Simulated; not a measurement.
# What HF and r²SCAN cost for GeNHOF

GeNHOF (SMILES O[N+]#[Ge][F]) has 5 atoms, and is taken here with a charge of +1 and with spin multiplicity 1. A run at the r²SCAN-D4/def2-SVP level (79 basis functions) needed 4.8 s, on 1 thread of an AMD EPYC (Zen 3). Every run below took under ten seconds.

Neighbour distances: Ge–F 1.82 Å, Ge–N 2.00 Å, N–O 1.22 Å, O–H 1.02 Å. Single points, run with an electronic-structure code. Hardware for each run: 1 thread of an AMD EPYC (Zen 3).

| Method | Basis | Energy (hartree) | HOMO–LUMO gap (eV) | Wall time | Notes |
| --- | --- | --- | --- | --- | --- |
| r²SCAN-D4 | def2-SVP (79 functions) | −2306.47227 | 1.62 | 4.8 s | no search from other starts |
| HF | STO-3G (34 functions) | −2277.64397 | – | 0.81 s |  |

No ratio is drawn from the two times, since the runs differ in settings.

The r²SCAN-D4/def2-SVP run was launched with `dft run input.yaml --threads 1 --pin off --max-ram 2610MiB --events-out events.jsonl --progress --plain --runs-dir runs`.

Times are wall-clock times, each measured once on a host shared with other jobs, which makes it rough. The program was a development build of December 2026, and later builds may differ in speed. Unless noted, its times include a search for a lower state from other starts. The results hold for the settings shown, and need not be converged.
